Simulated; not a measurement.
# How long does ωB97 take for CH5NbO4?

CH5NbO4 has 11 atoms, and is taken here with a charge of +1 and with spin multiplicity 2. A run at the ωB97/def2-TZVP level (225 basis functions) took 48 s, on 4 threads of an Arm Neoverse V2.

Neighbour distances: Nb–O 1.70 to 1.91 Å, C–O 1.40 Å, O–H 0.96 Å, C–H 1.09 Å. Single points, computed with an electronic-structure code. Each run used 4 threads of an Arm Neoverse V2.

| Method | Basis | Energy (hartree) | Wall time | Notes |
| --- | --- | --- | --- | --- |
| r²SCANh-D4 | STO-3G (57 functions) | −4055.13217 | 24 s | restricted open-shell; also forces |
| ωB97 | def2-TZVP (225 functions) | −398.88238 | 48 s | unrestricted; core potential |

No cost ratio is given, since the runs differ in settings.

The ωB97/def2-TZVP run was launched with `dft run in.yaml --threads 4 --pin off --events-out ev --progress --plain --max-ram 11315MiB`.

Each time is the wall time of a single run on a shared host, where other jobs can slow it. The times of the program are those of a development build of December 2026. Unless noted, its times include a search for a lower state from other starts. The results hold for the settings shown, and need not be converged.
